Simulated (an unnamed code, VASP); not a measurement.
The cost of calculations on PdCu19

The system is a slab of composition PdCu19. A relaxation of the atoms at the r²SCAN+rVV10 level (20 atoms, 9×9×1 k mesh) took 17 min in the unnamed code, on 4 threads of an Arm Neoverse N1.

Starting cell: 20 atoms, edges of 5.040, 5.040 and 20.230 Å, angles of 90°, 90° and 120°. Relaxation of the atoms, run with the unnamed code. Further output: fields on a grid. Settings: plane waves to 500 eV with PAW (an earlier set); a 9×9×1 k mesh; no spin polarisation. r²SCAN+rVV10 took 17 min on 4 threads of an Arm Neoverse N1. Result: no gap.

Another structure of this composition, at the start: 20 atoms, edges of 4.975, 4.975 and 20.124 Å, angles of 90°, 90° and 120°. Relaxation of the atoms, run with VASP 6.6.1. Settings: plane waves to 520 eV with PAW (Cu, Pd); a 6×6×1 k mesh; no spin polarisation; LDA. Result: no gap.

The r²SCAN+rVV10 run was launched with:
    dft run input.yaml --threads 4 --pin off --max-ram 10240MiB --backend cpu --events-out ev --progress --plain --runs-dir out

Each time is the wall time of a single run on a shared host, where other jobs can slow it. The times of the unnamed code are those of a development build of December 2026. Results belong to these settings; their convergence is not shown here.
